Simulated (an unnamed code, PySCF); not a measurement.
# The cost of calculations on C2H8F3PSi2

C2H8F3PSi2 (SMILES FC(F)(F)[SiH2]C[SiH2]P) has 16 atoms, and is taken here as neutral and with spin multiplicity 1. An NMR calculation at the PBE0/pcSseg-1 level (197 basis functions) finished in PySCF.

Neighbour distances include: Si–P 2.24 Å, Si–C 1.89 to 1.95 Å, C–F 1.35 Å, P–H 1.38 to 1.39 Å. Single points, computed with the unnamed code. Hardware for each run: 2 threads of an Intel Xeon at 2.7 GHz.

| Method | Basis | Energy (hartree) | Wall time | Notes |
| --- | --- | --- | --- | --- |
| r²SCAN-D4 | def2-SVP (164 functions) | −1300.07894 | 6.0 s | no search from other starts |
| HF | STO-3G (60 functions) | −1281.75811 | 0.88 s |  |

No cost ratio is given, since the runs differ in settings.

Another geometry was used too. Neighbour distances include: Si–P 2.24 Å, Si–C 1.89 to 1.95 Å, C–F 1.35 Å, P–H 1.38 Å. NMR calculation with field gradients, run with PySCF 2.14.0 (with in-house routines). Settings: pcSseg-1 (197 functions); density fitting; PBE0. Result: mean C shielding 122.1 ppm, mean H shielding 29.07 ppm, HOMO–LUMO gap 7.57 eV.

The r²SCAN-D4/def2-SVP run was launched with `dft run input.yaml --threads 2 --pin off --max-ram 5220MiB --events-out events.jsonl --progress --plain --runs-dir runs`.

Each time is the wall time of a single run on a host shared with other jobs, which makes it rough. The times of the unnamed code are those of a development build of December 2026. Unless noted, its times include a search for a lower state from other starts. The results hold for the settings shown, and need not be converged.
